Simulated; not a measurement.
# What r²SCAN and CCSD(T) cost for C6H6B2

C6H6B2 (SMILES BC1=C(C#C)BC=C1) has 14 atoms, and is taken here as neutral and with spin multiplicity 1. A run at the CCSD(T)/def2-SVP level (142 basis functions) finished in 22 s, on 2 threads of an Intel Xeon 6975P-C (Granite Rapids). Every run below took under a minute.

Neighbour distances: C–C 1.22 to 1.50 Å, B–C 1.54 to 1.63 Å, C–H 1.07 to 1.10 Å, B–H 1.20 to 1.21 Å. Single points, computed with an electronic-structure code. Each one ran with 2 threads of an Intel Xeon 6975P-C (Granite Rapids).

| Method | Basis | Energy (hartree) | Correlation energy (hartree) | Wall time | Notes |
| --- | --- | --- | --- | --- | --- |
| MP2 | def2-TZVPP (332 functions) | −281.13812 | −1.10307 | 18 s | 8 frozen orbitals |
| CCSD(T) | def2-SVP (142 functions) | −280.74589 | −1.01573 | 22 s | 8 frozen orbitals |

No ratio is drawn from the two times, since the runs differ in settings.

Another geometry was used too. Neighbour distances: C–C 1.21 to 1.49 Å, B–C 1.53 to 1.60 Å, C–H 1.05 to 1.08 Å, B–H 1.16 to 1.17 Å. Single point, run with an electronic-structure code. Settings: def2-SVP (142 functions); no search from other starts. r²SCAN-D4 took 1.9 s on 2 threads of an Intel Xeon 6975P-C (Granite Rapids). Result: energy −281.40879 hartree, HOMO–LUMO gap 1.40 eV.

The CCSD(T)/def2-SVP run was launched with `dft run input.yaml --threads 2 --pin off --max-ram 5220MiB --events-out events.jsonl --progress --plain --runs-dir runs`.

Each time is the wall time of a single run on a host shared with other jobs, which makes it rough. The program was a development build of December 2026, and later builds may differ in speed. Unless noted, its times include a search for a lower state from other starts. Results belong to these settings; their convergence is not shown here.
